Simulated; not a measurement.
# Timings for Sn4F6: PBE, MP2 and more

Sn4F6 has 10 atoms, and is taken here with a charge of +1 and with spin multiplicity 2. A run at the MP2/def2-SVP level (188 basis functions) took 12 s, on 4 threads of an Arm Neoverse V2, building on an earlier run. Every run below took under five minutes.

Neighbour distances: Sn–Sn 3.17 Å, Sn–F 2.10 to 2.31 Å. Single points, computed with an electronic-structure code. Settings: unrestricted; no search from other starts. Each one ran with 4 threads of an Arm Neoverse V2.

| Method | Basis | Energy (hartree) | Correlation energy (hartree) | Wall time | Notes |
| --- | --- | --- | --- | --- | --- |
| PBE-D4 | def2-TZVP (386 functions) | −1456.19157 | – | 17 s | core potential; started from an earlier run; also forces |
| B97M-V | def2-TZVP (386 functions) | −1456.51567 | – | 65 s | core potential; started from an earlier run |
| r²SCAN-D4 | def2-TZVP (386 functions) | −1456.81702 | – | 43 s | core potential; started from an earlier run |
| PBE0-D4 | def2-TZVP (386 functions) | −1456.18133 | – | 44 s | core potential; started from an earlier run |
| r²SCANh-D4 | def2-TZVP (386 functions) | −1456.72776 | – | 57 s | core potential; started from an earlier run |
| ωB97M-V | STO-3G (138 functions) | −24452.20437 | – | 35 s |  |
| MP2 | def2-SVP (188 functions) | −1451.18324 | −1.46961 | 12 s | 22 frozen orbitals; core potential; started from an earlier run |

No ratio to PBE-D4/def2-TZVP is drawn for the higher levels, since the runs differ in settings.

The MP2/def2-SVP run was launched with `dft run in.yaml --threads 4 --pin off --events-out ev --progress --plain --max-ram 6963MiB`.

Times are wall-clock times, each measured once on a host shared with other jobs, which makes it rough. The times of the program are those of a development build of December 2026. Results belong to these settings; their convergence is not shown here.
